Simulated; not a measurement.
# The cost of calculations on BeGa35N35

The system is a supercell of composition BeGa35N35 with a charge of +2 per cell. A run at the HSE06 level (71 atoms, 1×1×1 shifted k mesh) needed 25 s, on one NVIDIA H100 GPU and 4 threads of an AMD EPYC 7R13 (Zen 3), building on an earlier run.

Cell: 71 atoms, edges of 9.656, 9.656 and 10.487 Å, angles of 90°, 90° and 120°, 11.93 Å³ per atom. Single points with forces, computed with an electronic-structure code. Settings: no spin polarisation. Each one ran with one NVIDIA H100 GPU and 4 threads of an AMD EPYC 7R13 (Zen 3).
- PBE (plane waves to 420 eV with PAW (an earlier set); 2×2×2 shifted mesh; started from an earlier run; also populations and analysis of states): 16 s; gap 1.66 eV, largest force 0.053 eV/Å
- r²SCAN (plane waves to 500 eV with PAW (an earlier set); 2×2×2 shifted mesh): 13 s; gap 1.87 eV, largest force 0.244 eV/Å
- HSE06 (plane waves to 420 eV with PAW (an earlier set); 1×1×1 shifted mesh; started from an earlier run; also populations and analysis of states): 25 s; gap 3.06 eV, largest force 0.286 eV/Å

No ratio to PBE is drawn for r²SCAN or HSE06, since the runs differ in settings.

Times are wall-clock times, each measured once on a shared host, where other jobs can slow it. Other jobs may have used the GPU too. The program was a development build of December 2026, and later builds may differ in speed. Gaps lie between the cell's highest filled and lowest empty level on the k mesh. The 1×1×1 mesh is coarse, and a denser one would cost more. Results belong to these settings; their convergence is not shown here.
